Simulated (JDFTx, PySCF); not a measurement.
# What G₀W₀@PBE0 cost for C2H2AlF

The system is C2H2AlF in a periodic box. A run at the G₀W₀@PBE0 level (6 atoms, 1×1×1 k mesh) took 13 s in PySCF, on 2 threads of an Arm Neoverse V1, building on an earlier run.

Cell: 6 atoms, edges of 14.000, 12.000 and 12.000 Å, angles of 90°. Single points, computed with PySCF 2.14.0. Settings: Gaussian basis def2-svp (all-electron); a 1×1×1 k mesh; no spin polarisation; integrals read from an earlier run. Each run used 2 threads of an Arm Neoverse V1.
- RPA@PBE (8 frozen bands; time includes a second solve with a finite-size correction): 18 s; correlation energy −3.476 eV/atom
- G₀W₀@PBE0 (8 frozen bands): 13 s; gap 11.38 eV

No ratio is drawn from the two times, because of a start from an earlier run. The 11.38 eV of G₀W₀@PBE0 is a quasiparticle gap; its starting point has 7.04 eV.

Cell: 6 atoms, edges of 14.000, 12.000 and 12.000 Å, angles of 90°. Its atoms' positions may differ from those above. Single point with forces, computed with JDFTx 1.7.0 (patched build). Settings: plane waves to 1143 eV with PseudoDojo-SR-PBE-0.5-standard with smoothed tails; a 1×1×1 k mesh; no spin polarisation. PBE result: gap 4.92 eV, largest force 0.852 eV/Å.

The forces show that the atoms are well away from equilibrium.

The G₀W₀@PBE0 run was launched with `OMP_NUM_THREADS=2 python -u run.py > log`.

Times are wall-clock times, each measured once on a host shared with other jobs, which makes it rough. Gaps lie between the cell's highest filled and lowest empty level on the k mesh. The results hold for the settings shown, and need not be converged.
